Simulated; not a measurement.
# How long does CCSD(T) take for C4H4F6O?

C4H4F6O (SMILES FCC(F)(F)OCC(F)(F)F) has 15 atoms, and is taken here as neutral and with spin multiplicity 1. A run at the CCSD(T)/def2-TZVPP level (397 basis functions) needed 44 s, on one NVIDIA H100 GPU and 4 threads of an AMD EPYC 7R13 (Zen 3). Every run below took under a minute.

Neighbour distances: C–F 1.33 to 1.36 Å, C–O 1.35 to 1.41 Å, C–C 1.51 Å, C–H 1.09 Å. Single points, computed with an electronic-structure code. Each run used one NVIDIA H100 GPU and 4 threads of an AMD EPYC 7R13 (Zen 3).

| Method | Basis | Energy (hartree) | Correlation energy (hartree) | HOMO–LUMO gap (eV) | Dipole (D) | Wall time | Notes |
| --- | --- | --- | --- | --- | --- | --- | --- |
| LDA | def2-TZVPP (397 functions) | −823.77539 | – | 7.99 | – | 3.4 s |  |
| revPBE-D4 | def2-TZVPP (397 functions) | −829.24189 | – | 8.16 | – | 5.5 s |  |
| B97M-V | def2-TZVPP (397 functions) | −829.25307 | – | 9.06 | – | 7.5 s |  |
| r²SCAN-D4 | def2-TZVPP (397 functions) | −829.12802 | – | 8.99 | 0.43 | 5.0 s | also forces |
| CAM-B3LYP-D4 | def2-TZVPP (397 functions) | −829.26965 | – | 13.34 | – | 8.0 s |  |
| HSE06-D4 | def2-TZVPP (397 functions) | −828.63648 | – | 10.19 | – | 6.5 s |  |
| PBE0-D4 | def2-TZVPP (397 functions) | −828.67224 | – | 10.98 | – | 6.5 s |  |
| B2PLYP | def2-TZVPP (397 functions) | −828.98939 | – | – | – | 6.5 s | 11 frozen orbitals |
| MP2 | def2-QZVPP (747 functions) | −828.27436 | −2.56657 | – | – | 11 s | 11 frozen orbitals |
| RPA@PBE | def2-TZVPP (397 functions) | −829.10852 | −3.57510 | – | – | 7.5 s | 11 frozen orbitals |
| CCSD(T) | def2-TZVPP (397 functions) | −828.13752 | −2.46533 | – | – | 44 s | 11 frozen orbitals |

No ratio to LDA/def2-TZVPP is drawn for the higher levels, because of different settings or a GPU on a shared host.

The CCSD(T)/def2-TZVPP run was launched with `dft run in.yaml --threads 4 --pin off --events-out ev --progress --plain --max-ram 66560MiB --backend cuda --devices 0, --max-vram 37GiB`.

Times are wall-clock times, each measured once on a shared host, where other jobs can slow it. Other jobs may have used the GPU too. The times of the program are those of a development build of December 2026. Unless noted, its times include a search for a lower state from other starts. Results belong to these settings; their convergence is not shown here.
